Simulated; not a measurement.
# What PBE and r²SCAN cost for Sc2OsGa

The system is a crystal of composition Sc2OsGa. A relaxation of cell and atoms at the r²SCAN level (4 atoms, 12×12×12 k mesh) took 83 s, on 1 thread of an Arm Neoverse V1. Every run below took under five minutes.

Starting cell: 4 atoms, space group Fm-3m, edges of 4.617 Å, angles of 60°, 17.40 Å³ per atom. Relaxations of cell and atoms, computed with an electronic-structure code. Settings: a 12×12×12 k mesh; no spin polarisation.
- PBE (plane waves to 420 eV with PAW): 31 s on 1 thread of an Arm Neoverse V2; relaxed volume 17.58 Å³/atom, no gap
- r²SCAN (plane waves to 500 eV with PAW): 83 s on 1 thread of an Arm Neoverse V1; relaxed volume 17.32 Å³/atom, no gap

No cost ratio is given, since the runs differ in hardware and settings.

The r²SCAN run was launched with `dft run input.yaml --threads 1 --pin off --max-ram 2560MiB --backend cpu --events-out ev --progress --plain --runs-dir out`.

Times are wall-clock times, each measured once on a shared host, where other jobs can slow it. The times of the program are those of a development build of December 2026. The results hold for the settings shown, and need not be converged.
